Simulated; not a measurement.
# CHOS at 6 levels of theory: results, times and hardware

CHOS (SMILES [O-]C=S) has 4 atoms, and is taken here with a charge of −1 and with spin multiplicity 1. A run at the CCSD(T)/def2-TZVPPD level (145 basis functions) finished in 9.5 s, on 2 threads of an Intel Xeon Platinum 8488C (Sapphire Rapids). Every run below took under ten seconds.

Neighbour distances: C–S 1.71 Å, C–O 1.23 Å, C–H 1.12 Å. Single points, run with an electronic-structure code. Settings: def2-TZVPPD (145 functions). Each one ran with 2 threads of an Intel Xeon Platinum 8488C (Sapphire Rapids).
- PBE-D4: 0.70 s; energy −511.95098 hartree
- r²SCAN-D4: 1.3 s; energy −512.15331 hartree
- B3LYP-D4: 1.2 s; energy −512.26397 hartree
- PBE0-D4: 1.0 s; energy −511.97387 hartree, HOMO–LUMO gap 4.86 eV
- ωB97M-V: 2.9 s; energy −512.18186 hartree
- CCSD(T) (7 frozen orbitals): 9.5 s; energy −511.55210 hartree, correlation energy −0.62060 hartree

On like hardware and at like settings, ωB97M-V took about 2.2 times as long as r²SCAN-D4, and CCSD(T) about 7.3 times.

The CCSD(T) run was launched with `dft run in.yaml --threads 2 --pin off --events-out ev --progress --plain --max-ram 4352MiB`.

Each time is the wall time of a single run on a host shared with other jobs, which makes it rough. The times of the program are those of a development build of December 2026. Unless noted, its times include a search for a lower state from other starts. Results belong to these settings; their convergence is not shown here.
